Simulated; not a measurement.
# What PBE and CCSD(T) cost for SrO2

SrO2 has 3 atoms, and is taken here as neutral and with spin multiplicity 5, which need not be its ground state. A run at the CCSD(T)/def2-TZVPP level (102 basis functions) took 20 s, on 4 threads of an Arm Neoverse V1, building on an earlier run.

Neighbour distances: Sr–O 2.43 Å. Single points, computed with an electronic-structure code. Settings: unrestricted; no search from other starts; core potential; started from an earlier run. Hardware for each run: 4 threads of an Arm Neoverse V1.

| Method | Basis | Energy (hartree) | Correlation energy (hartree) | Wall time | Notes |
| --- | --- | --- | --- | --- | --- |
| LDA | def2-TZVP (95 functions) | −179.85937 | – | 0.50 s |  |
| PBE-D4 | def2-TZVP (95 functions) | −180.89213 | – | 1.0 s |  |
| r²SCAN-D4 | def2-TZVP (95 functions) | −180.97861 | – | 4.3 s |  |
| HF | def2-TZVP (95 functions) | −180.02297 | – | 0.60 s |  |
| BHLYP-D4 | def2-TZVP (95 functions) | −180.90441 | – | 2.2 s |  |
| r²SCAN0-D4 | def2-TZVP (95 functions) | −180.92785 | – | 4.5 s |  |
| r²SCANh-D4 | def2-TZVP (95 functions) | −180.95660 | – | 4.1 s |  |
| MP2 | def2-TZVP (95 functions) | −180.54301 | −0.52004 | 0.55 s | 2 frozen orbitals |
| RPA@PBE | def2-TZVP (95 functions) | −180.88623 | −1.00121 | 1.3 s | 2 frozen orbitals |
| CCSD(T) | def2-TZVPP (102 functions) | −180.65248 | −0.62870 | 20 s | 2 frozen orbitals |

No ratio to PBE-D4/def2-TZVP is drawn for the higher levels, because of different settings or a start from an earlier run. The T1 diagnostic reaches 0.088, so coupled cluster is less dependable here than usual.

The CCSD(T)/def2-TZVPP run was launched with `dft run in.yaml --threads 4 --pin off --events-out ev --progress --plain --max-ram 3916MiB`.

Times are wall-clock times, each measured once on a host shared with other jobs, which makes it rough. The times of the program are those of a development build of December 2026. The results hold for the settings shown, and need not be converged.
